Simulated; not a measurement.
# What r²SCAN and CCSD(T) cost for C3H9LiSi

C3H9LiSi (SMILES [Li][SiH](C)CC) has 14 atoms, and is taken here as neutral and with spin multiplicity 1. A run at the CCSD(T)/def2-SVP level (114 basis functions) took 18 s, on 2 threads of an Intel Xeon at 2.5 GHz (Skylake/Cascade Lake). Every run below took under a minute.

Neighbour distances include: Si–C 1.93 Å, Li–Si 2.49 Å, C–C 1.53 Å, Si–H 1.52 Å. Single points, run with an electronic-structure code. Each one ran with 2 threads of an Intel Xeon at 2.5 GHz (Skylake/Cascade Lake).
- PBE0 (def2-TZVPD, 252 functions; also forces): 18 s; energy −416.49995 hartree, HOMO–LUMO gap 3.64 eV, dipole 6.47 D
- MP2 (def2-TZVPP, 280 functions; 8 frozen orbitals): 16 s; energy −415.97394 hartree, correlation energy −0.70775 hartree
- CCSD(T) (def2-SVP, 114 functions; 8 frozen orbitals): 18 s; energy −415.66278 hartree, correlation energy −0.63315 hartree

No ratio to PBE0/def2-TZVPD is drawn for MP2/def2-TZVPP or CCSD(T)/def2-SVP, since the runs differ in settings.

Another geometry was used too. Neighbour distances include: Si–C 1.92 to 1.94 Å, Li–Si 2.44 Å, C–C 1.52 Å, Si–H 1.50 Å. Single point, computed with an electronic-structure code. Settings: def2-SVP (114 functions); no search from other starts. r²SCAN-D4 took 4.2 s on 2 threads of an Intel Xeon at 2.5 GHz (Skylake/Cascade Lake). Result: energy −416.43461 hartree.

The CCSD(T)/def2-SVP run was launched with `dft run input.yaml --threads 2 --pin off --max-ram 4350MiB --events-out events.jsonl --progress --plain --runs-dir runs`.

Times are wall-clock times, each measured once on a shared host, where other jobs can slow it. The program was a development build of December 2026, and later builds may differ in speed. Unless noted, its times include a search for a lower state from other starts. The results hold for the settings shown, and need not be converged.
